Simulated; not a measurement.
# What r²SCAN and CCSD(T) cost for Si3H7SCl

Si3H7SCl (SMILES [SiH3][SiH2][SiH](S)Cl) has 12 atoms, and is taken here as neutral and with spin multiplicity 1. A run at the CCSD(T)/def2-SVP level (125 basis functions) needed 6.9 s, on 2 threads of an Intel Xeon 6975P-C (Granite Rapids). Every run below took under ten seconds.

Neighbour distances include: Si–Cl 2.08 Å, Si–S 2.14 Å, Si–Si 2.34 to 2.35 Å, S–H 1.35 Å. Single points, computed with an electronic-structure code. Each run used 2 threads of an Intel Xeon 6975P-C (Granite Rapids).
- MP2 (def2-TZVPP, 308 functions; 25 frozen orbitals): 9.0 s; energy −1728.78241 hartree, correlation energy −0.74099 hartree
- CCSD(T) (def2-SVP, 125 functions; 25 frozen orbitals): 6.9 s; energy −1728.09730 hartree, correlation energy −0.66284 hartree

No ratio is drawn from the two times, since the runs differ in settings.

Another geometry was used too. Neighbour distances include: Si–Cl 2.04 Å, Si–S 2.17 Å, Si–Si 2.32 to 2.33 Å, S–H 1.32 Å. Single point, computed with an electronic-structure code. Settings: def2-SVP (125 functions); no search from other starts. r²SCAN-D4 took 1.7 s on 2 threads of an Intel Xeon 6975P-C (Granite Rapids). Result: energy −1730.46991 hartree, HOMO–LUMO gap 4.97 eV.

The CCSD(T)/def2-SVP run was launched with `dft run input.yaml --threads 2 --pin off --max-ram 5220MiB --events-out events.jsonl --progress --plain --runs-dir runs`.

Times are wall-clock times, each measured once on a host shared with other jobs, which makes it rough. The program was a development build of December 2026, and later builds may differ in speed. Unless noted, its times include a search for a lower state from other starts. The results hold for the settings shown, and need not be converged.
